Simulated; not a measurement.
# What PBE and RPA@PBE cost for C17H28O

C17H28O has 46 atoms, and is taken here as neutral and with spin multiplicity 1. A run at the RPA@PBE/def2-SVP level (392 basis functions) finished in 8.5 s, on one NVIDIA H100 GPU and 2 threads of an AMD EPYC 7R13 (Zen 3), building on an earlier run. Every run below took under ten seconds.

Neighbour distances: C–O 1.44 Å, C–C 1.53 to 1.55 Å, C–H 1.11 Å. Single points, computed with an electronic-structure code. Settings: no search from other starts. Hardware for each run: one NVIDIA H100 GPU and 2 threads of an AMD EPYC 7R13 (Zen 3).

| Method | Basis | Energy (hartree) | Correlation energy (hartree) | HOMO–LUMO gap (eV) | Wall time | Notes |
| --- | --- | --- | --- | --- | --- | --- |
| PBE-D4 | def2-TZVP (726 functions) | −739.22458 | – | 5.33 | 3.4 s | density fitting; started from an earlier run |
| r²SCAN-D4 | def2-TZVP (726 functions) | −739.74654 | – | 6.19 | 4.0 s | density fitting; started from an earlier run |
| HF | STO-3G (118 functions) | −726.23525 | – | 21.82 | 1.6 s |  |
| B3LYP-D4 | def2-TZVP (726 functions) | −740.26025 | – | 7.06 | 3.5 s | density fitting; started from an earlier run |
| PBE0-D4 | def2-TZVP (726 functions) | −739.33681 | – | 7.56 | 3.1 s | density fitting; started from an earlier run |
| ωB97M-V | def2-TZVP (726 functions) | −739.82855 | – | 11.29 | 6.5 s | density fitting; started from an earlier run |
| B2PLYP | def2-TZVP (726 functions) | −739.46351 | – | – | 4.7 s | 18 frozen orbitals; density fitting; started from an earlier run |
| MP2 | def2-SVP (392 functions) | −736.98010 | −2.58082 | – | 3.0 s | 18 frozen orbitals; started from an earlier run |
| RPA@PBE | def2-SVP (392 functions) | −738.44811 | −4.18178 | – | 8.5 s | 18 frozen orbitals; started from an earlier run |

No ratio to PBE-D4/def2-TZVP is drawn for the higher levels, because of different settings or a start from an earlier run.

The RPA@PBE/def2-SVP run was launched with `dft run in.yaml --threads 2 --pin off --events-out ev --progress --plain --max-ram 22528MiB --backend cuda --devices 0, --max-vram 18GiB`.

Times are wall-clock times, each measured once on a shared host, where other jobs can slow it. Other jobs may have used the GPU too. The times of the program are those of a development build of December 2026. The results hold for the settings shown, and need not be converged.
